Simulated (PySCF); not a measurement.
# What BLYP and TPSS cost for EuBr2

EuBr2 has 3 atoms, and is taken here with a charge of +1 and with spin multiplicity 1. A run at the TPSS level (97 basis functions) finished in 5.9 s in PySCF, on 2 threads of an Arm Neoverse V1, building on an earlier run.

Neighbour distances: Eu–Br 2.55 Å. Single points with forces, run with PySCF 2.14.0. Settings: Eu lcecp-1-SVP with ECP52, Br def2-SVP (97 functions); density fitting; 6 f electrons in the core, outside the multiplicity; started from an earlier run. Hardware for each run: 2 threads of an Arm Neoverse V1.

| Method | Energy (hartree) | HOMO–LUMO gap (eV) | Wall time |
| --- | --- | --- | --- |
| BLYP | −5182.92429 | 2.97 | 4.9 s |
| TPSS | −5182.73233 | 3.49 | 5.9 s |

No cost ratio is given, because of a start from an earlier run.

The TPSS run was launched with `OMP_NUM_THREADS=2 python run.py`.

Each time is the wall time of a single run on a host shared with other jobs, which makes it rough. The results hold for the settings shown, and need not be converged.
